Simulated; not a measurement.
# C2H5S at 6 levels of theory: results, times and hardware

C2H5S has 8 atoms, and is taken here with a charge of +1 and with spin multiplicity 1. A run at the CCSD(T)/def2-TZVPP level (174 basis functions) took 29 s, on 2 threads of an Arm Neoverse V2. Every run below took under a minute.

Neighbour distances: C–S 1.70 Å, C–C 1.43 Å, S–H 1.35 to 1.38 Å, C–H 1.09 to 1.12 Å. Single points, computed with an electronic-structure code. Settings: def2-TZVPP (174 functions). Each run used 2 threads of an Arm Neoverse V2.

| Method | Energy (hartree) | Correlation energy (hartree) | HOMO–LUMO gap (eV) | Wall time | Notes |
| --- | --- | --- | --- | --- | --- |
| PBE-D4 | −476.74939 | – | – | 1.7 s |  |
| r²SCAN-D4 | −476.94758 | – | – | 3.5 s |  |
| B3LYP-D4 | −477.05302 | – | – | 2.3 s |  |
| PBE0-D4 | −476.78747 | – | 4.09 | 2.3 s |  |
| ωB97M-V | −476.95106 | – | – | 7.5 s |  |
| CCSD(T) | −476.36922 | −0.55754 | – | 29 s | 7 frozen orbitals |

With matching settings and hardware, r²SCAN-D4 took about 2.1 times as long as PBE-D4, ωB97M-V about 4.5 times and CCSD(T) about 17 times.

The CCSD(T) run was launched with `dft run in.yaml --threads 2 --pin off --events-out ev --progress --plain --max-ram 4352MiB`.

Times are wall-clock times, each measured once on a host shared with other jobs, which makes it rough. The program was a development build of December 2026, and later builds may differ in speed. Unless noted, its times include a search for a lower state from other starts. The results hold for the settings shown, and need not be converged.
